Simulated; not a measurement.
# ZnH2OBrF: results and run times by method

ZnH2OBrF has 6 atoms, and is taken here as neutral and with spin multiplicity 1. A geometry optimisation at the BHLYP-D4/def2-SVP level (101 basis functions) needed 14 s, on 4 threads of an Intel Xeon 6975P-C (Granite Rapids). Every run below took under a minute.

Neighbour distances at the start: Zn–Br 2.38 Å, Zn–O 1.76 Å, F–H 0.91 Å, O–H 0.95 Å. No bond of normal length joins ZnHOBr and HF, which come within 2.81 Å. Geometry optimisation, run with an electronic-structure code. Settings: def2-SVP (101 functions); unrestricted. BHLYP-D4 took 14 s on 4 threads of an Intel Xeon 6975P-C (Granite Rapids). Result: energy −4529.07431 hartree, dipole 0.73 D.

Neighbour distances at the start: Zn–Br 2.38 Å, Zn–O 1.76 Å, F–H 0.91 Å, O–H 0.96 Å. No bond of normal length joins ZnHOBr and HF, which come within 2.81 Å. Geometry optimisation, run with an electronic-structure code. Settings: def2-SVP (101 functions). r²SCAN-D4 took 51 s on 2 threads of an Arm Neoverse N1. Result: energy −4529.09326 hartree, dipole 0.64 D.

The BHLYP-D4 run was launched with `dft run input.yaml --threads 4 --pin off --max-ram 5120MiB --backend cpu --events-out ev --progress --plain --runs-dir out`.

Each time is the wall time of a single run on a host shared with other jobs, which makes it rough. The program was a development build of December 2026, and later builds may differ in speed. Unless noted, its times include a search for a lower state from other starts. Results belong to these settings; their convergence is not shown here.
